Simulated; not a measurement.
# CH3AlZn at 2 levels of theory: results, times and hardware

CH3AlZn has 6 atoms, and is taken here as neutral and with spin multiplicity 3, which need not be its ground state. A run at the PBE0/def2-TZVPD level (158 basis functions) finished in 64 s, on 1 thread of an Arm Neoverse V1.

Neighbour distances: Zn–Al 2.89 Å, Al–C 2.00 Å, C–H 1.11 Å. Single point, run with an electronic-structure code. Settings: def2-TZVPD (158 functions); unrestricted. PBE0 took 64 s on 1 thread of an Arm Neoverse V1. Result: energy −2061.25620 hartree.

Another geometry was used too. Neighbour distances: Zn–Al 2.62 Å, Al–C 2.03 Å, C–H 1.10 Å. Single point, run with an electronic-structure code. Settings: def2-SVP (78 functions); unrestricted; no search from other starts. r²SCAN-D4 took 7.8 s on 1 thread of an Arm Neoverse V1. Result: energy −2061.20691 hartree.

The PBE0/def2-TZVPD run was launched with `dft run input.yaml --threads 1 --pin off --max-ram 2610MiB --events-out events.jsonl --progress --plain --runs-dir runs`.

Each time is the wall time of a single run on a shared host, where other jobs can slow it. The times of the program are those of a development build of December 2026. Unless noted, its times include a search for a lower state from other starts. The results hold for the settings shown, and need not be converged.
